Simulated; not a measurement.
# How long does B2PLYP take for C4H7Ga?

C4H7Ga has 12 atoms, and is taken here with a charge of +1 and with spin multiplicity 2. A run at the B2PLYP/def2-TZVP level (214 basis functions) finished in 9.0 s, on 4 threads of an Intel Xeon Platinum 8259CL (Cascade Lake), building on an earlier run. Every run below took under ten seconds.

Neighbour distances: Ga–C 1.93 to 1.96 Å, C–C 1.22 Å, C–H 1.08 to 1.10 Å. Single points, run with an electronic-structure code. Settings: def2-TZVP (214 functions); unrestricted; no search from other starts. Each one ran with 4 threads of an Intel Xeon Platinum 8259CL (Cascade Lake).

| Method | Energy (hartree) | Wall time | Notes |
| --- | --- | --- | --- |
| PBE-D4 | −2080.65658 | 4.0 s | started from an earlier run |
| PBE0-D4 | −2080.70404 | 8.0 s |  |
| B2PLYP | −2080.63194 | 9.0 s | 13 frozen orbitals; started from an earlier run |

No ratio to PBE-D4 is drawn for PBE0-D4 or B2PLYP, because of different settings or a start from an earlier run.

The B2PLYP run was launched with `dft run in.yaml --threads 4 --pin off --events-out ev --progress --plain --max-ram 8704MiB`.

Times are wall-clock times, each measured once on a host shared with other jobs, which makes it rough. The program was a development build of December 2026, and later builds may differ in speed. Results belong to these settings; their convergence is not shown here.
